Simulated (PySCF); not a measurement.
# LuH3S3 at 6 levels of theory: results, times and hardware

LuH3S3 has 7 atoms, and is taken here as neutral and with spin multiplicity 1. A run at the B3LYP level (102 basis functions) needed 12 s in PySCF, on 2 threads of an Arm Neoverse V1, building on an earlier run. Every run below took under a minute.

Neighbour distances: Lu–S 2.52 Å, S–H 1.36 Å. Single points with forces, computed with PySCF 2.14.0. Settings: Lu lcecp-1-SVP with ECP60, S def2-SVP, H def2-SVP (102 functions); density fitting; 14 f electrons in the core, outside the multiplicity; started from an earlier run. Each one ran with 2 threads of an Arm Neoverse V1.
- BLYP: 6.5 s; energy −1236.10505 hartree, HOMO–LUMO gap 3.04 eV, dipole 0.02 D
- TPSS: 9.2 s; energy −1236.22675 hartree, HOMO–LUMO gap 3.60 eV, dipole 0.03 D
- r²SCAN: 7.7 s; energy −1236.09757 hartree, HOMO–LUMO gap 3.84 eV, dipole 0.03 D
- B3LYP: 12 s; energy −1236.22485 hartree, HOMO–LUMO gap 4.56 eV, dipole 0.02 D
- TPSSh: 10 s; energy −1236.20577 hartree, HOMO–LUMO gap 4.33 eV, dipole 0.03 D
- ωB97X: 15 s; energy −1236.14981 hartree, HOMO–LUMO gap 9.24 eV, dipole 0.03 D

No ratio to BLYP is drawn for the higher levels, because of a start from an earlier run.

The B3LYP run was launched with `OMP_NUM_THREADS=2 python run.py`.

Times are wall-clock times, each measured once on a host shared with other jobs, which makes it rough. Results belong to these settings; their convergence is not shown here.
